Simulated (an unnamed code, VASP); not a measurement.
# Timings for Li16Cu: r²SCAN

The system is a supercell of composition Li16Cu. A relaxation of the atoms at the r²SCAN-D3(BJ) level (17 atoms, 2×2×2 k mesh) finished in 2.3 min in the unnamed code, on 2 threads of an Intel Xeon Platinum 8488C (Sapphire Rapids).

Starting cell: 17 atoms, edges of 6.980 Å, angles of 90°, 20.00 Å³ per atom. Relaxation of the atoms, computed with the unnamed code. Settings: plane waves to 500 eV with PAW; a 2×2×2 k mesh; no spin polarisation. r²SCAN-D3(BJ) took 2.3 min on 2 threads of an Intel Xeon Platinum 8488C (Sapphire Rapids). Result: no gap.

Starting cell: 17 atoms, edges of 6.980 Å, angles of 90°, 20.00 Å³ per atom. Its atoms' positions may differ from those above. Relaxation of the atoms, computed with VASP 6.6.1. Settings: plane waves to 520 eV with PAW (Cu, Li_sv); a 3×3×3 k mesh; no spin polarisation. PBE-D3(BJ) result: no gap.

The r²SCAN-D3(BJ) run was launched with `dft run input.yaml --threads 2 --pin off --max-ram 5120MiB --backend cpu --events-out ev --progress --plain --runs-dir out`.

Times are wall-clock times, each measured once on a shared host, where other jobs can slow it. The unnamed code was a development build of December 2026, and later builds may differ in speed. The 2×2×2 mesh is coarse, and a denser one would cost more. The results hold for the settings shown, and need not be converged.
